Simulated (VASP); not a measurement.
K at 3 levels of theory: results, times and hardware

The system is a crystal of composition K. A run at the r²SCAN level (2 atoms, 6×6×6 k mesh) needed 8.3 min in VASP, with 1 MPI rank on an Intel Xeon Platinum 8488C (Sapphire Rapids).

Cell: 2 atoms, space group I4_1/amd, edges of 8.631 Å, angles of 150.4°, 150.4° and 42.4°, 78.46 Å³ per atom. Single points with forces and stress, run with VASP 6.6.1. Settings: plane waves to 520 eV with PAW (K_sv); no spin polarisation.

Method  k mesh    Gap (eV)  Pressure (GPa)  Wall time  Hardware                                                 Notes
PBE     6×6×6     none      −0.1            4.7 min    1 MPI rank, Intel Xeon Platinum 8259CL (Cascade Lake)    also fields on a grid
PBEsol  12×12×12  none      −0.2            13 min     1 MPI rank, Intel Xeon Platinum 8259CL (Cascade Lake)
r²SCAN  6×6×6     none      0.0             8.3 min    1 MPI rank, Intel Xeon Platinum 8488C (Sapphire Rapids)

No ratio to PBE is drawn for r²SCAN, since the runs differ in hardware and settings. The time of r²SCAN includes a first step with PBE, which took 87 s.

Each step of the r²SCAN run was launched with:
    mpirun -np 1 vasp_std > vasp.out

Times are wall-clock times, each measured once on a shared host, where other jobs can slow it. The results hold for the settings shown, and need not be converged.
